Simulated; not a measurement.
Timings for GaAlSiH4: PBE0 and CCSD(T)

GaAlSiH4 (SMILES [AlH2-]1[SiH2][Ga+]1) has 7 atoms, and is taken here as neutral and with spin multiplicity 1. A run at the CCSD(T)/def2-TZVP level (146 basis functions) needed 64 s, on 1 thread of an Arm Neoverse N1. Every run below took under five minutes.

Neighbour distances include: Ga–Si 2.50 Å, Ga–Al 2.70 Å, Al–Si 2.44 Å, Si–H 1.50 to 1.51 Å. Single points, run with an electronic-structure code. Each run used 1 thread of an Arm Neoverse N1.

Method   Basis                       Energy (hartree)  Correlation energy (hartree)  HOMO–LUMO gap (eV)  Dipole (D)  Wall time  Notes
PBE0     def2-TZVPD (176 functions)  −2458.65558       –                             3.10                0.96        20 s       also forces
CCSD(T)  def2-TZVP (146 functions)   −2456.85025       −0.47460                      –                   –           64 s       19 frozen orbitals

No ratio is drawn from the two times, since the runs differ in settings.

The CCSD(T)/def2-TZVP run was launched with:
    dft run input.yaml --threads 1 --pin off --max-ram 2610MiB --events-out events.jsonl --progress --plain --runs-dir runs

Each time is the wall time of a single run on a shared host, where other jobs can slow it. The program was a development build of December 2026, and later builds may differ in speed. Unless noted, its times include a search for a lower state from other starts. Results belong to these settings; their convergence is not shown here.
